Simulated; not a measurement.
# What HF and r²SCAN cost for InSi2H4Cl

InSi2H4Cl (SMILES [SiH][In]([SiH3])[Cl]) has 8 atoms, and is taken here as neutral and with spin multiplicity 3, which need not be its ground state. A run at the r²SCAN-D4/def2-SVP level (100 basis functions) took 1.9 s, on 2 threads of an Intel Xeon 6975P-C (Granite Rapids). Every run below took under ten seconds.

Neighbour distances: In–Cl 2.40 Å, In–Si 2.65 to 2.80 Å, Si–H 1.47 to 1.52 Å. Single points, computed with an electronic-structure code. Settings: unrestricted. Hardware for each run: 2 threads of an Intel Xeon 6975P-C (Granite Rapids).
- r²SCAN-D4 (def2-SVP, 100 functions; no search from other starts; core potential): 1.9 s; energy −1231.35075 hartree
- HF (STO-3G, 58 functions): 0.64 s; energy −6710.99947 hartree

No cost ratio is given, since the runs differ in settings.

The r²SCAN-D4/def2-SVP run was launched with `dft run input.yaml --threads 2 --pin off --max-ram 4350MiB --events-out events.jsonl --progress --plain --runs-dir runs`.

Each time is the wall time of a single run on a shared host, where other jobs can slow it. The times of the program are those of a development build of December 2026. Unless noted, its times include a search for a lower state from other starts. The results hold for the settings shown, and need not be converged.
